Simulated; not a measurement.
# CH7BrN: results and run times by method

CH7BrN (SMILES Br.C[NH3+]) has 10 atoms, and is taken here with a charge of +1 and with spin multiplicity 1. A run at the CCSD(T)/aug-cc-pVDZ level (145 basis functions) finished in 48 s, on 1 thread of an Intel Xeon at 2.7 GHz. Every run below took under a minute.

Neighbour distances: C–N 1.48 Å, Br–H 1.38 Å, N–H 1.03 Å, C–H 1.09 Å. No bond of normal length joins HBr and CH6N, which come within 2.51 Å. Single points, computed with an electronic-structure code. Settings: aug-cc-pVDZ (145 functions). Each one ran with 1 thread of an Intel Xeon at 2.7 GHz.
- RPBE-D3(BJ)-ATM: 3.9 s; energy −2670.82936 hartree
- B97M-V: 13 s; energy −2670.47943 hartree
- HF: 2.2 s; energy −2668.56520 hartree
- B3LYP-D4: 5.7 s; energy −2670.99632 hartree
- BHLYP: 5.1 s; energy −2670.88667 hartree
- CCSD(T) (11 frozen orbitals): 48 s; energy −2669.11440 hartree, correlation energy −0.54918 hartree

At the same numerical settings on the same kind of machine, B97M-V took about 3.4 times as long as RPBE-D3(BJ)-ATM, and B3LYP-D4 about 1.5 times. No ratio to RPBE-D3(BJ)-ATM is drawn for CCSD(T), since the runs differ in settings.

The CCSD(T) run was launched with `dft run run.yaml --threads 1 --pin off --max-ram 2610MiB --events-out events.jsonl --progress --plain --runs-dir runs`.

Each time is the wall time of a single run on a shared host, where other jobs can slow it. The times of the program are those of a development build of December 2026. Unless noted, its times include a search for a lower state from other starts. The results hold for the settings shown, and need not be converged.
